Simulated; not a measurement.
# The cost of calculations on C2H4BClO

C2H4BClO (SMILES O=CCBCl) has 9 atoms, and is taken here as neutral and with spin multiplicity 1. A run at the CCSD(T)/def2-TZVPP level (222 basis functions) needed 2.0 min, on 2 threads of an Arm Neoverse V2. Every run below took under five minutes.

Neighbour distances include: B–Cl 1.74 Å, C–O 1.20 Å, C–C 1.50 Å, B–C 1.56 Å. Single points, computed with an electronic-structure code. Hardware for each run: 2 threads of an Arm Neoverse V2.

| Method | Basis | Energy (hartree) | Correlation energy (hartree) | HOMO–LUMO gap (eV) | Dipole (D) | Wall time | Notes |
| --- | --- | --- | --- | --- | --- | --- | --- |
| LDA | def2-TZVPP (222 functions) | −635.95879 | – | 3.24 | – | 1.4 s |  |
| BLYP-D4 | def2-TZVPP (222 functions) | −638.95229 | – | 3.44 | – | 2.4 s |  |
| B97M-V | def2-TZVPP (222 functions) | −638.87313 | – | 4.17 | – | 12 s |  |
| r²SCAN-D4 | def2-TZVPP (222 functions) | −638.86917 | – | 3.99 | 2.39 | 6.0 s | also forces |
| BHLYP-D4 | def2-TZVPP (222 functions) | −638.90936 | – | 8.54 | – | 3.5 s |  |
| HSE06-D4 | def2-TZVPP (222 functions) | −638.62384 | – | 5.12 | – | 3.5 s |  |
| PBE0-D4 | def2-TZVPP (222 functions) | −638.64166 | – | 5.91 | – | 3.2 s |  |
| B2PLYP | def2-TZVPP (222 functions) | −638.72587 | – | – | – | 6.5 s | 9 frozen orbitals |
| MP2 | def2-QZVPP (418 functions) | −638.14956 | −0.90406 | – | – | 23 s | 9 frozen orbitals |
| RPA@PBE | def2-TZVPP (222 functions) | −638.53652 | −1.36832 | – | – | 6.5 s | 9 frozen orbitals |
| CCSD(T) | def2-TZVPP (222 functions) | −638.14142 | −0.91661 | – | – | 2.0 min | 9 frozen orbitals |

At the same numerical settings on the same kind of machine, B2PLYP/def2-TZVPP took about 4.7 times as long as LDA/def2-TZVPP, RPA@PBE/def2-TZVPP about 4.7 times and CCSD(T)/def2-TZVPP about 88 times. No ratio to LDA/def2-TZVPP is drawn for r²SCAN-D4/def2-TZVPP or MP2/def2-QZVPP, since the runs differ in settings.

The CCSD(T)/def2-TZVPP run was launched with `dft run in.yaml --threads 2 --pin off --events-out ev --progress --plain --max-ram 4352MiB`.

Times are wall-clock times, each measured once on a host shared with other jobs, which makes it rough. The program was a development build of December 2026, and later builds may differ in speed. Unless noted, its times include a search for a lower state from other starts. The results hold for the settings shown, and need not be converged.
